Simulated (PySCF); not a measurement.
# What CAM-B3LYP and PBE0 cost for C6H11AsO

C6H11AsO (SMILES CC(=O)C1CCC[AsH]1) has 19 atoms, and is taken here as neutral and with spin multiplicity 1. An NMR calculation at the PBE0/pcSseg-1 level (215 basis functions) needed 79 s in PySCF, on 1 thread of an Arm Neoverse N1.

Neighbour distances include: C–As 1.98 to 2.03 Å, C–O 1.21 Å, C–C 1.51 to 1.53 Å, As–H 1.53 Å. NMR calculations, computed with PySCF 2.14.0 (with in-house routines). Settings: pcSseg-1 (215 functions); density fitting. Each run used 1 thread of an Arm Neoverse N1.
- CAM-B3LYP: 1.8 min; mean C shielding 117.5 ppm, mean H shielding 29.33 ppm, HOMO–LUMO gap 8.93 eV
- PBE0 (continuum solvent, chloroform): 79 s; mean C shielding 119.3 ppm, mean H shielding 29.13 ppm, HOMO–LUMO gap 6.43 eV

No cost ratio is given, since the runs differ in settings.

Each time is the wall time of a single run on a host shared with other jobs, which makes it rough. Results belong to these settings; their convergence is not shown here.
